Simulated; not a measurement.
# The cost of calculations on Lu2AsN

The system is a crystal of composition Lu2AsN. A run at the r²SCAN level (4 atoms, 6×6×6 k mesh) finished in 10 s, on 4 threads of an Arm Neoverse V2. Every run below took under a minute.

Cell: 4 atoms, space group R-3m, edges of 6.519 Å, angles of 32.3°, 17.54 Å³ per atom. Single points with bands on a path, fields on a grid and Wannier functions, run with an electronic-structure code. Settings: a 6×6×6 k mesh; no spin polarisation. Each run used 4 threads of an Arm Neoverse V2.
- PBE (plane waves to 420 eV with PAW): 16 s; no gap
- r²SCAN (plane waves to 500 eV with PAW): 10 s; no gap

No ratio is drawn from the two times, since the runs differ in settings.

The r²SCAN run was launched with `dft run input.yaml --threads 4 --pin off --max-ram 3686MiB --backend cpu --events-out ev --progress --plain --runs-dir out`.

Times are wall-clock times, each measured once on a shared host, where other jobs can slow it. The program was a development build of December 2026, and later builds may differ in speed. Results belong to these settings; their convergence is not shown here.
